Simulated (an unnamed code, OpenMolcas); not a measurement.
# What PBE and CCSD(T) cost for CH7NOSi

CH7NOSi (SMILES OCN[SiH3]) has 11 atoms, and is taken here as neutral and with spin multiplicity 3, which need not be its ground state. A run at the CCSD(T)/cc-pVDZ level (95 basis functions) needed 81 s in the unnamed code, on 1 thread of an Intel Xeon 6975P-C (Granite Rapids).

Neighbour distances include: Si–N 1.72 Å, C–O 1.41 Å, C–N 1.43 Å, Si–H 1.49 Å. Single points, run with the unnamed code. Settings: cc-pVDZ (95 functions); unrestricted. Each run used 1 thread of an Intel Xeon 6975P-C (Granite Rapids).

| Method | Energy (hartree) | Correlation energy (hartree) | Wall time | Notes |
| --- | --- | --- | --- | --- |
| PBE | −461.21383 | – | 11 s |  |
| revPBE | −461.45583 | – | 12 s |  |
| r²SCAN | −461.44771 | – | 22 s |  |
| HF | −459.96903 | – | 6.9 s |  |
| B3LYP | −461.58482 | – | 14 s |  |
| PBE0 | −461.24816 | – | 17 s |  |
| ωB97M-V | −461.44771 | – | 1.8 min |  |
| B2PLYP | −461.25185 | – | 13 s | 8 frozen orbitals |
| MP2 | −460.55222 | −0.58320 | 6.3 s | 8 frozen orbitals |
| RPA@PBE | −460.91832 | −1.02499 | 20 s | 8 frozen orbitals |
| CCSD(T) | −460.62841 | −0.65938 | 81 s | 8 frozen orbitals |

No ratio to PBE is drawn for the higher levels, because of different settings or searches for a lower state. MP2 gives 88 % of the correlation energy of CCSD(T).

The geometry is the same as above. Single points, run with OpenMolcas 26.06. Settings: cc-pVDZ (95 functions); unrestricted. Each one ran with 1 thread of an AMD EPYC 7R43 (Zen 3).

| Method | Energy (hartree) | Dipole (D) |
| --- | --- | --- |
| PBE | −461.21383 | 1.98 |
| r²SCAN | −461.44773 | 2.25 |
| HF | −459.96903 | 2.53 |
| PBE0 | −461.24816 | 2.18 |

The CCSD(T) run was launched with `dft run in.yaml --threads 1 --pin off --max-ram 3480MiB --events-out events.jsonl --progress --plain --runs-dir runs`.

Times are wall-clock times, each measured once on a shared host, where other jobs can slow it. The times of the unnamed code are those of a development build of December 2026. Unless noted, its times include a search for a lower state from other starts. The results hold for the settings shown, and need not be converged.
